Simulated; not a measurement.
# K4I4 at 9 levels of theory: results, times and hardware

K4I4 has 8 atoms, and is taken here as neutral and with spin multiplicity 1. A run at the RPA@PBE/def2-TZVP level (332 basis functions) needed 32 s, on 4 threads of an Intel Xeon Platinum 8259CL (Cascade Lake), building on an earlier run.

Neighbour distances: K–I 3.40 Å, K–K 4.51 to 4.54 Å. Single points, run with an electronic-structure code. Settings: core potential. Each run used 4 threads of an Intel Xeon Platinum 8259CL (Cascade Lake).

| Method | Basis | Energy (hartree) | Correlation energy (hartree) | HOMO–LUMO gap (eV) | Dipole (D) | Wall time | Notes |
| --- | --- | --- | --- | --- | --- | --- | --- |
| BLYP-D4 | def2-TZVP (332 functions) | −3590.81131 | – | 3.90 | – | 11 s | no search from other starts; started from an earlier run |
| PBE-D4 | def2-TZVP (332 functions) | −3590.11716 | – | 4.07 | 0.04 | 13 s | no search from other starts; started from an earlier run; also forces |
| r²SCAN-D4 | def2-TZVP (332 functions) | −3591.37522 | – | 4.92 | – | 19 s | no search from other starts; started from an earlier run |
| BHLYP-D4 | def2-TZVP (332 functions) | −3590.93311 | – | 6.91 | – | 22 s | no search from other starts; started from an earlier run |
| PBE0-D4 | def2-TZVP (332 functions) | −3590.42812 | – | 5.66 | – | 23 s | no search from other starts; started from an earlier run |
| r²SCANh-D4 | def2-TZVP (332 functions) | −3591.34102 | – | 5.43 | – | 32 s | no search from other starts; started from an earlier run |
| PBE-QIDH | def2-SVPD (248 functions) | −3588.41310 | – | – | – | 62 s | 36 frozen orbitals; also forces |
| MP2 | def2-TZVP (332 functions) | −3586.46624 | −2.66281 | – | – | 25 s | 36 frozen orbitals; no search from other starts; started from an earlier run |
| RPA@PBE | def2-TZVP (332 functions) | −3587.21600 | −3.46811 | – | – | 32 s | 36 frozen orbitals; no search from other starts; started from an earlier run |

No ratio to PBE-D4/def2-TZVP is drawn for the higher levels, since the runs differ in settings.

The RPA@PBE/def2-TZVP run was launched with `dft run in.yaml --threads 4 --pin off --events-out ev --progress --plain --max-ram 4787MiB`.

Times are wall-clock times, each measured once on a host shared with other jobs, which makes it rough. The times of the program are those of a development build of December 2026. Unless noted, its times include a search for a lower state from other starts. Results belong to these settings; their convergence is not shown here.
